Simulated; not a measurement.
# SiH4OF at 6 levels of theory: results, times and hardware

SiH4OF (SMILES O[SiH3].[F-]) has 7 atoms, and is taken here with a charge of −1 and with spin multiplicity 1. A run at the CCSD(T)/def2-TZVPPD level (196 basis functions) took 31 s, on 2 threads of an Intel Xeon Platinum 8375C (Ice Lake).

Neighbour distances: Si–O 1.79 Å, Si–H 1.51 to 1.52 Å, O–H 0.96 Å. No bond of normal length joins F and SiH4O, which come within 2.62 Å. Single points, computed with an electronic-structure code. Settings: def2-TZVPPD (196 functions). Hardware for each run: 2 threads of an Intel Xeon Platinum 8375C (Ice Lake).
- PBE-D4: 1.4 s; energy −466.79005 hartree
- r²SCAN-D4: 2.2 s; energy −467.00443 hartree
- B3LYP-D4: 2.0 s; energy −467.15142 hartree
- PBE0-D4: 1.8 s; energy −466.80865 hartree, HOMO–LUMO gap 5.63 eV
- ωB97M-V: 5.0 s; energy −467.03334 hartree
- CCSD(T) (7 frozen orbitals): 31 s; energy −466.39102 hartree, correlation energy −0.71739 hartree

On like hardware and at like settings, r²SCAN-D4 took about 1.7 times as long as PBE-D4, ωB97M-V about 3.7 times and CCSD(T) about 23 times.

The CCSD(T) run was launched with `dft run in.yaml --threads 2 --pin off --events-out ev --progress --plain --max-ram 5222MiB`.

Each time is the wall time of a single run on a host shared with other jobs, which makes it rough. The times of the program are those of a development build of December 2026. Unless noted, its times include a search for a lower state from other starts. The results hold for the settings shown, and need not be converged.
